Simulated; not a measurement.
# C3H6AgB: results and run times by method

C3H6AgB (SMILES [Ag][BH]C1CC1) has 11 atoms, and is taken here as neutral and with spin multiplicity 1. A run at the r²SCAN-D4/def2-SVP level (117 basis functions) took 3.0 s, on 2 threads of an Arm Neoverse V1. Every run below took under ten seconds.

Neighbour distances include: Ag–B 2.15 Å, C–C 1.48 to 1.52 Å, B–C 1.56 Å, C–H 1.08 to 1.09 Å. Single points, run with an electronic-structure code. Each run used 2 threads of an Arm Neoverse V1.

| Method | Basis | Energy (hartree) | Wall time | Notes |
| --- | --- | --- | --- | --- |
| r²SCAN-D4 | def2-SVP (117 functions) | −289.52846 | 3.0 s | no search from other starts; core potential |
| HF | STO-3G (53 functions) | −5286.52652 | 0.93 s |  |

No cost ratio is given, since the runs differ in settings.

The r²SCAN-D4/def2-SVP run was launched with `dft run input.yaml --threads 2 --pin off --max-ram 4350MiB --events-out events.jsonl --progress --plain --runs-dir runs`.

Times are wall-clock times, each measured once on a shared host, where other jobs can slow it. The program was a development build of December 2026, and later builds may differ in speed. Unless noted, its times include a search for a lower state from other starts. The results hold for the settings shown, and need not be converged.
